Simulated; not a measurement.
How long does BHLYP take for InH4SO2Cl?

InH4SO2Cl has 9 atoms, and is taken here as neutral and with spin multiplicity 1. A geometry optimisation at the BHLYP/def2-SVP level (110 basis functions) took 71 s, on 2 threads of an Intel Xeon 6975P-C (Granite Rapids).

Neighbour distances at the start: In–Cl 2.33 Å, In–O 1.97 to 1.99 Å, S–H 1.34 to 1.38 Å, O–H 0.96 Å. No bond of normal length joins InH2O2Cl and H2S, which come within 2.21 Å. Geometry optimisation, run with an electronic-structure code. Settings: def2-SVP (110 functions); core potential. BHLYP took 71 s on 2 threads of an Intel Xeon 6975P-C (Granite Rapids). Result: energy −1200.90986 hartree, dipole 2.08 D.

Neighbour distances at the start: In–Cl 2.43 Å, In–O 2.02 to 2.03 Å, S–H 1.36 to 1.39 Å, O–H 0.98 Å. No bond of normal length joins InH2O2Cl and H2S, which come within 2.57 Å. Geometry optimisation, run with an electronic-structure code. Settings: def2-SVP (110 functions); core potential. BLYP took 27 s on 2 threads of an Intel Xeon 6975P-C (Granite Rapids). Result: energy −1200.98599 hartree, dipole 1.80 D.

The BHLYP run was launched with:
    dft run input.yaml --threads 2 --pin off --max-ram 3072MiB --backend cpu --events-out ev --progress --plain --runs-dir out

Each time is the wall time of a single run on a shared host, where other jobs can slow it. The program was a development build of December 2026, and later builds may differ in speed. Unless noted, its times include a search for a lower state from other starts. Results belong to these settings; their convergence is not shown here.
